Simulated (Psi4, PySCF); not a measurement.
# CH2NO: results and run times by method

CH2NO has 5 atoms, and is taken here with a charge of +1 and with spin multiplicity 1. A run at the CCSD/ANO-R1 level (52 basis functions) took 16 s in PySCF, on 1 thread of an Intel Xeon 6975P-C (Granite Rapids).

Neighbour distances: N–O 1.21 Å, C–N 1.25 Å, C–H 1.08 to 1.09 Å. Single point with forces, run with PySCF 2.14.0. Settings: ANO-R1 (52 functions). CCSD (3 frozen orbitals) took 16 s on 1 thread of an Intel Xeon 6975P-C (Granite Rapids). Result: energy −168.42837 hartree, correlation energy −0.51329 hartree.

The geometry is the same as above. Single point, run with Psi4 1.11. Settings: 6-311G (45 functions); unrestricted VV10. Result: energy −169.05834 hartree.

The CCSD/ANO-R1 run was launched with `OMP_NUM_THREADS=1 python input.py`.

Times are wall-clock times, each measured once on a shared host, where other jobs can slow it. The results hold for the settings shown, and need not be converged.
